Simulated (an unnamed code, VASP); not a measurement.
# The cost of calculations on HfZrS6

The system is a crystal of composition HfZrS6. A relaxation of cell and atoms at the r²SCAN+rVV10 level (8 atoms, 6×6×4 k mesh) needed 55 min in VASP, with 1 MPI rank on an Intel Xeon.

Starting cell: 8 atoms, space group P4/mmm, edges of 4.408, 4.408 and 6.541 Å, angles of 90°, 15.89 Å³ per atom. Relaxation of cell and atoms, run with VASP 6.6.1. Settings: plane waves to 550 eV with PAW (Hf_pv, S, Zr_sv); a 6×6×4 k mesh; no spin polarisation. r²SCAN+rVV10 took 55 min with 1 MPI rank on an Intel Xeon. Result: relaxed volume 16.43 Å³/atom, no gap.

The time of r²SCAN+rVV10 includes a first relaxation with PBE, which took 9.1 min.

Starting cell: 8 atoms, space group P1, edges of 4.402, 4.458 and 6.647 Å, angles of 90.6°, 89.8° and 90°, 16.31 Å³ per atom. Relaxation of cell and atoms, run with the unnamed code. Settings: plane waves to 420 eV with PAW; a 4×4×4 k mesh; no spin polarisation; PBEsol. Result: relaxed volume 21.15 Å³/atom, gap 0.63 eV.

Each step of the r²SCAN+rVV10 run was launched with `mpirun -np 1 vasp_std > vasp.out`.

Each time is the wall time of a single run on a shared host, where other jobs can slow it. The unnamed code was a development build of December 2026. Gaps are read on the k mesh, which can miss the band edges. The results hold for the settings shown, and need not be converged.
